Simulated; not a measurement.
# What PBE0 and MP2 cost for GeI3Cl

GeI3Cl has 5 atoms, and is taken here with a charge of −1 and with spin multiplicity 2. A run at the MP2/def2-TZVPP level (240 basis functions) finished in 28 s, on 4 threads of an Intel Xeon Platinum 8488C (Sapphire Rapids).

Neighbour distances: Ge–I 2.50 Å, Ge–Cl 2.15 Å. Single point, computed with an electronic-structure code. Settings: def2-SVPD (170 functions); unrestricted; no search from other starts; core potential. PBE0 took 11 s on 2 threads of an Arm Neoverse V2. Result: energy −3429.77742 hartree.

Another geometry was used too. Neighbour distances: Ge–I 2.44 to 2.55 Å, Ge–Cl 2.10 Å. The geometry need not be a minimum. Single point with forces, run with an electronic-structure code. Settings: def2-TZVPP (240 functions); unrestricted; core potential. MP2 (26 frozen orbitals) took 28 s on 4 threads of an Intel Xeon Platinum 8488C (Sapphire Rapids). Result: energy −3427.00314 hartree, correlation energy −1.94649 hartree.

The MP2/def2-TZVPP run was launched with `dft run in.yaml --threads 4 --pin off --events-out ev --progress --plain --max-ram 11315MiB`.

Times are wall-clock times, each measured once on a shared host, where other jobs can slow it. The program was a development build of December 2026, and later builds may differ in speed. Unless noted, its times include a search for a lower state from other starts. Results belong to these settings; their convergence is not shown here.
